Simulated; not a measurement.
# C5H5F3Zr at 3 levels of theory: results, times and hardware

C5H5F3Zr has 14 atoms, and is taken here with a charge of +1 and with spin multiplicity 2. A run at the PBE0-D4/def2-TZVP level (318 basis functions) needed 2.8 min, on 4 threads of an Arm Neoverse V2. Every run below took under five minutes.

Neighbour distances: Zr–F 1.91 Å, Zr–C 2.51 to 2.52 Å, C–C 1.41 to 1.42 Å, C–H 1.09 Å. Single points, computed with an electronic-structure code. Settings: def2-TZVP (318 functions); unrestricted; no search from other starts; core potential. Hardware for each run: 4 threads of an Arm Neoverse V2.
- PBE-D4 (started from an earlier run): 37 s; energy −539.76238 hartree
- PBE0-D4: 2.8 min; energy −539.74178 hartree
- r²SCAN0-D4 (started from an earlier run): 3.4 min; energy −539.95752 hartree

No ratio to PBE-D4 is drawn for PBE0-D4 or r²SCAN0-D4, because of different settings or a start from an earlier run.

The PBE0-D4 run was launched with `dft run in.yaml --threads 4 --pin off --events-out ev --progress --plain --max-ram 4787MiB`.

Times are wall-clock times, each measured once on a shared host, where other jobs can slow it. The times of the program are those of a development build of December 2026. Results belong to these settings; their convergence is not shown here.
